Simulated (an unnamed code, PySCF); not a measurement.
What PBE and CCSD(T) cost for C3H8O2

C3H8O2 (SMILES CC(O)CO) has 13 atoms, and is taken here as neutral and with spin multiplicity 1. A run at the CCSD(T)/def2-TZVPP level (267 basis functions) finished in 18 s in the unnamed code, on one NVIDIA H100 GPU and 2 threads of an AMD EPYC 7R13 (Zen 3).

Neighbour distances: C–O 1.41 to 1.42 Å, C–C 1.51 Å, O–H 0.96 Å, C–H 1.09 to 1.10 Å. Single points, run with the unnamed code.

Method    Basis                    Energy (hartree)  Correlation energy (hartree)  HOMO–LUMO gap (eV)  Wall time  Hardware                   Notes
PBE       cc-pVDZ (110 functions)  −269.25037        –                             6.22                9.0 s      1 thread, Arm Neoverse V2
revPBE    cc-pVDZ (110 functions)  −269.49117        –                             6.25                9.6 s      1 thread, Arm Neoverse V2
r²SCAN    cc-pVDZ (110 functions)  −269.43429        –                             7.42                17 s       1 thread, Arm Neoverse V2
HF        cc-pVDZ (110 functions)  −267.99542        –                             16.39               4.5 s      1 thread, Arm Neoverse V2
PBE0      cc-pVDZ (110 functions)  −269.28016        –                             8.95                11 s       1 thread, Arm Neoverse V2
ωB97M-V   cc-pVDZ (110 functions)  −269.46355        –                             13.08               91 s       1 thread, Arm Neoverse V2
ωB97X     cc-pVDZ (110 functions)  −269.51632        –                             13.74               35 s       1 thread, Arm Neoverse V2
B2PLYP    cc-pVDZ (110 functions)  −269.30835        –                             –                   17 s       1 thread, Arm Neoverse V2  5 frozen orbitals
MP2       cc-pVDZ (110 functions)  −268.79963        −0.80422                      –                   5.1 s      1 thread, Arm Neoverse V2  5 frozen orbitals
RPA@PBE   cc-pVDZ (110 functions)  −269.22816        −1.27151                      –                   17 s       1 thread, Arm Neoverse V2  5 frozen orbitals
CCSD(T)   cc-pVDZ (110 functions)  −268.87230        −0.87688                      –                   62 s       1 thread, Arm Neoverse V2  5 frozen orbitals
CCSDT     STO-3G (33 functions)    −264.83013        −0.29168                      –                   4.5 s      1 thread, Arm Neoverse V1  5 frozen orbitals
CCSDT(Q)  STO-3G (33 functions)    −264.83030        −0.29185                      –                   9.6 s      1 thread, Arm Neoverse V1  5 frozen orbitals

With matching settings and hardware, B2PLYP/cc-pVDZ took about 1.8 times as long as PBE/cc-pVDZ, MP2/cc-pVDZ about 0.57 times and RPA@PBE/cc-pVDZ about 1.9 times. A ratio under one can come from fewer iterations or a quieter host. No ratio to PBE/cc-pVDZ is drawn for some of the others, because of different hardware or settings or possibly different loads on the hosts. MP2/cc-pVDZ gives 92 % of the correlation energy of CCSD(T)/cc-pVDZ.

Another geometry was used too. Neighbour distances: C–O 1.41 to 1.42 Å, C–C 1.52 Å, O–H 0.96 Å, C–H 1.09 to 1.10 Å. Single points, run with the unnamed code.

Method   Basis                       Energy (hartree)  Correlation energy (hartree)  HOMO–LUMO gap (eV)  Dipole (D)  Wall time  Hardware                                            Notes
PBE-D4   def2-TZVPP (267 functions)  −269.36857        –                             5.79                2.26        16 s       2 threads, AMD EPYC 7R13 (Zen 3)                    also forces
MP2      def2-QZVPP (525 functions)  −269.18212        −1.08045                      –                   –           24 s       1 × NVIDIA H100 + 2 threads, AMD EPYC 7R13 (Zen 3)  5 frozen orbitals
CCSD(T)  def2-TZVPP (267 functions)  −269.17252        −1.08354                      –                   –           18 s       1 × NVIDIA H100 + 2 threads, AMD EPYC 7R13 (Zen 3)  5 frozen orbitals

No ratio to PBE-D4/def2-TZVPP is drawn for MP2/def2-QZVPP or CCSD(T)/def2-TZVPP, since the runs differ in hardware and settings. A busy host probably lengthened the runs of PBE-D4/def2-TZVPP, MP2/def2-QZVPP and CCSD(T)/def2-TZVPP.

Neighbour distances at the start: C–O 1.41 Å, C–C 1.52 to 1.54 Å, O–H 0.96 to 0.97 Å, C–H 1.09 to 1.11 Å. Geometry optimisation, run with the unnamed code. Settings: def2-TZVP (203 functions). PBE0-D4 took 42 s on one NVIDIA H100 GPU and 2 threads of an AMD EPYC 7R13 (Zen 3). Result: energy −269.38446 hartree, dipole 2.30 D.

A busy host probably lengthened the run of PBE0-D4.

Another geometry was used too. Neighbour distances: C–O 1.42 to 1.44 Å, C–C 1.52 Å, O–H 0.96 to 0.97 Å, C–H 1.09 to 1.10 Å. Single points, computed with PySCF 2.14.0. Settings: density fitting. Each run used 4 threads of an Arm Neoverse N1.

Method     Basis                       Energy (hartree)  Correlation energy (hartree)  HOMO–LUMO gap (eV)  Dipole (D)  Notes
PBE-D4     def2-TZVPP (267 functions)  −269.36977        –                             5.98                2.24
r²SCAN-D4  def2-TZVPP (267 functions)  −269.54066        –                             7.04                2.30
B3LYP-D4   def2-TZVPP (267 functions)  −269.70808        –                             7.90                2.36
B2PLYP     def2-TZVPP (267 functions)  −269.47618        –                             –                   –           5 frozen orbitals
MP2        cc-pVTZ (262 functions)     −269.08904        −1.01038                      –                   –           5 frozen orbitals
CCSD(T)    cc-pVDZ (110 functions)     −268.87345        −0.87900                      –                   –           5 frozen orbitals

The CCSD(T)/def2-TZVPP run was launched with:
    dft run in.yaml --threads 2 --pin off --events-out ev --progress --plain --max-ram 32768MiB --backend cuda --devices 0, --max-vram 18GiB

Each time is the wall time of a single run on a host shared with other jobs, which makes it rough. Other jobs may have used the GPU too. The unnamed code was a development build of December 2026, and later builds may differ in speed. Unless noted, its times include a search for a lower state from other starts. The results hold for the settings shown, and need not be converged.
